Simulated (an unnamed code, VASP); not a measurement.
# How long does HSE06 take for Al8Si16P8?

The system is an interface cell of composition Al8Si16P8. A run at the HSE06 level (32 atoms, 4×3×1 k mesh) took 2.0 min in the unnamed code, on one NVIDIA H100 GPU and 4 threads of an AMD EPYC 7R13 (Zen 3).

Cell: 32 atoms, edges of 3.842, 5.433 and 30.943 Å, angles of 90°. Single points with forces, populations and analysis of states, run with the unnamed code. Settings: a 4×3×1 k mesh; no spin polarisation. Each run used one NVIDIA H100 GPU and 4 threads of an AMD EPYC 7R13 (Zen 3).
- r²SCAN (plane waves to 500 eV with PAW): 21 s; gap 0.90 eV, largest force 0.031 eV/Å
- HSE06 (plane waves to 420 eV with PAW): 2.0 min; gap 1.27 eV, largest force 0.033 eV/Å

No ratio is drawn from the two times, since the runs differ in settings.

The cell is the same as above. Single point with forces and stress, computed with VASP 6.6.1. Settings: plane waves to 400 eV with PAW (Al, P, Si); a 6×4×1 k mesh; no spin polarisation. PBEsol result: gap 0.56 eV, largest force 0.007 eV/Å.

A busy host probably lengthened the run of PBEsol.

The HSE06 run was launched with `dft run in.yaml --threads 4 --pin off --max-ram 61750MiB --runs-dir r --events-out ev --progress --plain --backend cuda --devices 0, --max-vram 37GiB`.

Times are wall-clock times, each measured once on a host shared with other jobs, which makes it rough. Other jobs may have used the GPU too. The times of the unnamed code are those of a development build of December 2026. Gaps lie between the cell's highest filled and lowest empty level on the k mesh. The results hold for the settings shown, and need not be converged.
